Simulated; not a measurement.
# CAlOZn: results and run times by method

CAlOZn (SMILES O=[C]1[Al][Zn]1) has 4 atoms, and is taken here as neutral and with spin multiplicity 2. A run at the r²SCAN-D4/def2-SVP level (77 basis functions) needed 7.5 s, on 1 thread of an Arm Neoverse V1. Every run below took under a minute.

Neighbour distances: Zn–Al 2.55 Å, Zn–C 2.28 Å, Al–C 1.97 Å, C–O 1.19 Å. Single points, computed with an electronic-structure code. Settings: unrestricted. Each one ran with 1 thread of an Arm Neoverse V1.

| Method | Basis | Energy (hartree) | Wall time | Notes |
| --- | --- | --- | --- | --- |
| r²SCAN-D4 | def2-SVP (77 functions) | −2134.57732 | 7.5 s | no search from other starts |
| HF | STO-3G (37 functions) | −2107.65523 | 17 s |  |

No cost ratio is given, since the runs differ in settings. ⟨S²⟩ of the unrestricted determinant reaches 2.89, against 0.75 for a pure spin state.

The r²SCAN-D4/def2-SVP run was launched with `dft run input.yaml --threads 1 --pin off --max-ram 2610MiB --events-out events.jsonl --progress --plain --runs-dir runs`.

Each time is the wall time of a single run on a shared host, where other jobs can slow it. The program was a development build of December 2026, and later builds may differ in speed. Unless noted, its times include a search for a lower state from other starts. Results belong to these settings; their convergence is not shown here.
